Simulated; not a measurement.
CHFLiSi at 6 levels of theory: results, times and hardware

CHFLiSi has 5 atoms, and is taken here as neutral and with spin multiplicity 2. A run at the CCSD(T)/def2-TZVPP level (137 basis functions) finished in 67 s, on 2 threads of an Arm Neoverse V1. Every run below took under five minutes.

Neighbour distances include: Si–C 1.78 Å, Li–Si 2.48 Å, C–F 1.38 Å, Li–C 2.22 Å. Single points, run with an electronic-structure code. Settings: def2-TZVPP (137 functions); unrestricted. Each run used 2 threads of an Arm Neoverse V1.

Method     Energy (hartree)  Correlation energy (hartree)  Wall time  Notes
PBE-D4     −435.23821        –                             4.0 s
r²SCAN-D4  −435.45036        –                             10 s
B3LYP-D4   −435.57682        –                             4.7 s
PBE0-D4    −435.26314        –                             4.3 s
ωB97M-V    −435.47524        –                             16 s
CCSD(T)    −434.84126        −0.59077                      67 s       7 frozen orbitals

No ratio to PBE-D4 is drawn for the higher levels, because of different settings or searches for a lower state. ⟨S²⟩ of the unrestricted determinant reaches 1.13, against 0.75 for a pure spin state. The T1 diagnostic reaches 0.048, so coupled cluster is less dependable here than usual.

The CCSD(T) run was launched with:
    dft run in.yaml --threads 2 --pin off --events-out ev --progress --plain --max-ram 4352MiB

Each time is the wall time of a single run on a host shared with other jobs, which makes it rough. The program was a development build of December 2026, and later builds may differ in speed. Unless noted, its times include a search for a lower state from other starts. The results hold for the settings shown, and need not be converged.
